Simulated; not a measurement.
Timings for B2SiNH5: BLYP, CCSD(T) and more

B2SiNH5 (SMILES B1NB[SiH2]1) has 9 atoms, and is taken here as neutral and with spin multiplicity 1. A run at the CCSD(T)/def2-TZVPP level (205 basis functions) needed 25 s, on 2 threads of an Arm Neoverse V1. Every run below took under a minute.

Neighbour distances include: B–Si 2.02 Å, B–N 1.43 Å, Si–H 1.49 Å, N–H 1.01 Å. Single points, run with an electronic-structure code. Hardware for each run: 2 threads of an Arm Neoverse V1.

Method      Basis                       Energy (hartree)  Correlation energy (hartree)  HOMO–LUMO gap (eV)  Dipole (D)  Wall time  Notes
BLYP-D4     def2-TZVPP (205 functions)  −396.96898        –                             3.86                –           3.0 s
revPBE-D4   def2-TZVPP (205 functions)  −396.93534        –                             3.87                –           2.6 s
B97M-V      def2-TZVPP (205 functions)  −396.94832        –                             4.37                –           12 s
r²SCAN-D4   def2-TZVPP (205 functions)  −396.91408        –                             4.40                1.83        6.0 s      also forces
HSE06-D4    def2-TZVPP (205 functions)  −396.73994        –                             5.14                –           3.5 s
PBE0-D4     def2-TZVPP (205 functions)  −396.75378        –                             5.92                –           3.4 s
r²SCANh-D4  def2-TZVPP (205 functions)  −396.90926        –                             5.15                –           6.0 s
B2PLYP      def2-TZVPP (205 functions)  −396.78819        –                             –                   –           6.5 s      8 frozen orbitals
MP2         def2-QZVPP (391 functions)  −396.29389        −0.55672                      –                   –           22 s       8 frozen orbitals
RPA@PBE     def2-TZVPP (205 functions)  −396.60218        −0.92344                      –                   –           6.5 s      8 frozen orbitals
CCSD(T)     def2-TZVPP (205 functions)  −396.31177        −0.58826                      –                   –           25 s       8 frozen orbitals

With matching settings and hardware, B2PLYP/def2-TZVPP took about 2.2 times as long as BLYP-D4/def2-TZVPP, RPA@PBE/def2-TZVPP about 2.2 times and CCSD(T)/def2-TZVPP about 8.3 times. No ratio to BLYP-D4/def2-TZVPP is drawn for r²SCAN-D4/def2-TZVPP or MP2/def2-QZVPP, since the runs differ in settings.

The CCSD(T)/def2-TZVPP run was launched with:
    dft run in.yaml --threads 2 --pin off --events-out ev --progress --plain --max-ram 4352MiB

Times are wall-clock times, each measured once on a host shared with other jobs, which makes it rough. The times of the program are those of a development build of December 2026. Unless noted, its times include a search for a lower state from other starts. The results hold for the settings shown, and need not be converged.
